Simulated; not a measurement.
# C6H4CaFO at 3 levels of theory: results, times and hardware

C6H4CaFO (SMILES Fc1ccc([O][Ca])cc1) has 13 atoms, and is taken here as neutral and with spin multiplicity 2. A geometry optimisation at the PBE0-D4/def2-TZVP level (308 basis functions) needed 1.8 min, on 4 threads of an Intel Xeon at 2.7 GHz. Every run below took under five minutes.

Neighbour distances at the start include: Ca–O 2.00 Å, C–F 1.35 Å, C–O 1.34 Å, C–C 1.40 to 1.42 Å. Geometry optimisations, computed with an electronic-structure code. Settings: unrestricted.

| Method | Basis | Energy (hartree) | Dipole (D) | Wall time | Hardware |
| --- | --- | --- | --- | --- | --- |
| LDA | def2-SVP (156 functions) | −1078.24367 | 4.77 | 18 s | 4 threads, Arm Neoverse V2 |
| HF | def2-SVP (156 functions) | −1080.25448 | 5.88 | 61 s | 4 threads, Arm Neoverse V2 |
| PBE0-D4 | def2-TZVP (308 functions) | −1083.27963 | 4.95 | 1.8 min | 4 threads, Intel Xeon at 2.7 GHz |

No ratio to LDA/def2-SVP is drawn for PBE0-D4/def2-TZVP, since the runs differ in hardware and settings. ⟨S²⟩ of the unrestricted determinant reaches 1.14, against 0.75 for a pure spin state.

The PBE0-D4/def2-TZVP run was launched with `dft run input.yaml --threads 4 --pin off --max-ram 10240MiB --backend cpu --events-out ev --progress --plain --runs-dir out`.

Each time is the wall time of a single run on a host shared with other jobs, which makes it rough. The program was a development build of December 2026, and later builds may differ in speed. Unless noted, its times include a search for a lower state from other starts. Results belong to these settings; their convergence is not shown here.
